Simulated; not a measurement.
# Timings for Rb2S3: PBEsol and r²SCAN

The system is a crystal of composition Rb2S3. A relaxation of cell and atoms at the r²SCAN+rVV10 level (10 atoms, 4×4×4 k mesh) finished in 6.2 min, on 4 threads of an Arm Neoverse V1. Every run below took under ten minutes.

Starting cell: 10 atoms, space group C2/c, edges of 7.561, 7.561 and 10.222 Å, angles of 113.6°, 113.6° and 43.6°, 36.35 Å³ per atom. Relaxation of cell and atoms, computed with an electronic-structure code. Settings: plane waves to 500 eV with PAW; a 4×4×4 k mesh; no spin polarisation. r²SCAN+rVV10 took 6.2 min on 4 threads of an Arm Neoverse V1. Result: relaxed volume 32.11 Å³/atom, gap 1.67 eV.

Starting cell: 10 atoms, space group C2/c, edges of 7.276, 7.276 and 8.010 Å, angles of 117.8°, 117.8° and 58.8°, 30.66 Å³ per atom. Relaxation of cell and atoms, run with an electronic-structure code. Further output: fields on a grid. Settings: plane waves to 420 eV with PAW; a 4×4×4 k mesh; no spin polarisation. PBEsol took 2.8 min on 4 threads of an Arm Neoverse V1. Result: relaxed volume 36.35 Å³/atom, gap 1.78 eV.

The r²SCAN+rVV10 run was launched with `dft run input.yaml --threads 4 --pin off --max-ram 4608MiB --backend cpu --events-out ev --progress --plain --runs-dir out`.

Times are wall-clock times, each measured once on a shared host, where other jobs can slow it. The program was a development build of December 2026, and later builds may differ in speed. Gaps are read on the k mesh, which can miss the band edges. The results hold for the settings shown, and need not be converged.
